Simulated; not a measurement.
# CCuO: results and run times by method

CCuO (SMILES [C-]#[O+].[Cu+]) has 3 atoms, and is taken here with a charge of +1 and with spin multiplicity 1. A run at the CCSD(T)/def2-TZVPPD level (144 basis functions) took 5.5 s, on 2 threads of an Intel Xeon 6975P-C (Granite Rapids). Every run below took under ten seconds.

Neighbour distances: C–O 1.11 Å. No bond of normal length joins Cu and CO, which come within 2.84 Å. Single points, run with an electronic-structure code. Settings: def2-TZVPPD (144 functions). Each run used 2 threads of an Intel Xeon 6975P-C (Granite Rapids).

| Method | Energy (hartree) | Correlation energy (hartree) | HOMO–LUMO gap (eV) | Wall time | Notes |
| --- | --- | --- | --- | --- | --- |
| PBE-D4 | −1753.21081 | – | – | 0.90 s |  |
| r²SCAN-D4 | −1753.50042 | – | – | 1.2 s |  |
| B3LYP-D4 | −1753.63775 | – | – | 1.1 s |  |
| PBE0-D4 | −1753.21680 | – | 5.74 | 1.1 s |  |
| ωB97M-V | −1753.48254 | – | – | 2.7 s |  |
| CCSD(T) | −1752.27395 | −0.78498 | – | 5.5 s | 11 frozen orbitals |

On like hardware and at like settings, ωB97M-V took about 2.2 times as long as r²SCAN-D4, and CCSD(T) about 4.6 times.

The CCSD(T) run was launched with `dft run in.yaml --threads 2 --pin off --events-out ev --progress --plain --max-ram 5222MiB`.

Each time is the wall time of a single run on a host shared with other jobs, which makes it rough. The program was a development build of December 2026, and later builds may differ in speed. Unless noted, its times include a search for a lower state from other starts. Results belong to these settings; their convergence is not shown here.
